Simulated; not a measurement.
Timings for CH7F2PSi2: r²SCAN, CCSD(T) and more

CH7F2PSi2 (SMILES F[SiH](F)C[SiH2]P) has 13 atoms, and is taken here as neutral and with spin multiplicity 1. A run at the CCSD(T)/def2-SVP level (131 basis functions) needed 13 s, on 4 threads of an Arm Neoverse V1. Every run below took under a minute.

Neighbour distances include: Si–P 2.27 Å, Si–F 1.62 Å, Si–C 1.85 to 1.89 Å, P–H 1.43 Å. Single points, computed with an electronic-structure code. Each one ran with 4 threads of an Arm Neoverse V1.

Method   Basis                       Energy (hartree)  Correlation energy (hartree)  Wall time  Notes
MP2      def2-TZVPP (317 functions)  −1160.80215       −1.07400                      6.6 s      18 frozen orbitals
CCSD(T)  def2-SVP (131 functions)    −1160.00313       −0.91209                      13 s       18 frozen orbitals

No ratio is drawn from the two times, since the runs differ in settings.

Another geometry was used too. Neighbour distances include: Si–P 2.24 Å, Si–F 1.60 Å, Si–C 1.88 to 1.91 Å, P–H 1.38 Å. Single point, run with an electronic-structure code. Settings: def2-SVP (131 functions); no search from other starts. r²SCAN-D4 took 1.8 s on 4 threads of an Arm Neoverse V1. Result: energy −1161.81544 hartree.

The CCSD(T)/def2-SVP run was launched with:
    dft run input.yaml --threads 4 --pin off --max-ram 7830MiB --events-out events.jsonl --progress --plain --runs-dir runs

Each time is the wall time of a single run on a shared host, where other jobs can slow it. The program was a development build of December 2026, and later builds may differ in speed. Unless noted, its times include a search for a lower state from other starts. The results hold for the settings shown, and need not be converged.
